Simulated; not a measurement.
# What r²SCAN and CCSD(T) cost for GaBNH4

GaBNH4 (SMILES N[BH][GaH+]) has 7 atoms, and is taken here with a charge of +1 and with spin multiplicity 1. A run at the CCSD(T)/def2-TZVP level (134 basis functions) needed 31 s, on 1 thread of an Arm Neoverse V2. Every run below took under a minute.

Neighbour distances include: Ga–B 2.10 Å, B–N 1.37 Å, Ga–H 1.55 Å, N–H 1.01 to 1.02 Å. Single points, computed with an electronic-structure code. Each run used 1 thread of an Arm Neoverse V2.

| Method | Basis | Energy (hartree) | Correlation energy (hartree) | HOMO–LUMO gap (eV) | Wall time | Notes |
| --- | --- | --- | --- | --- | --- | --- |
| PBE0 | def2-TZVPD (164 functions) | −2006.29192 | – | 5.81 | 6.9 s | also forces |
| CCSD(T) | def2-TZVP (134 functions) | −2005.06801 | −0.54362 | – | 31 s | 11 frozen orbitals |

No ratio is drawn from the two times, since the runs differ in settings.

Another geometry was used too. Neighbour distances include: Ga–B 2.19 Å, B–N 1.35 Å, Ga–H 1.64 Å, N–H 1.01 to 1.02 Å. Single point, computed with an electronic-structure code. Settings: def2-SVP (80 functions); no search from other starts. r²SCAN-D4 took 2.3 s on 1 thread of an Arm Neoverse V2. Result: energy −2006.24263 hartree.

The CCSD(T)/def2-TZVP run was launched with `dft run input.yaml --threads 1 --pin off --max-ram 2610MiB --events-out events.jsonl --progress --plain --runs-dir runs`.

Times are wall-clock times, each measured once on a host shared with other jobs, which makes it rough. The times of the program are those of a development build of December 2026. Unless noted, its times include a search for a lower state from other starts. Results belong to these settings; their convergence is not shown here.
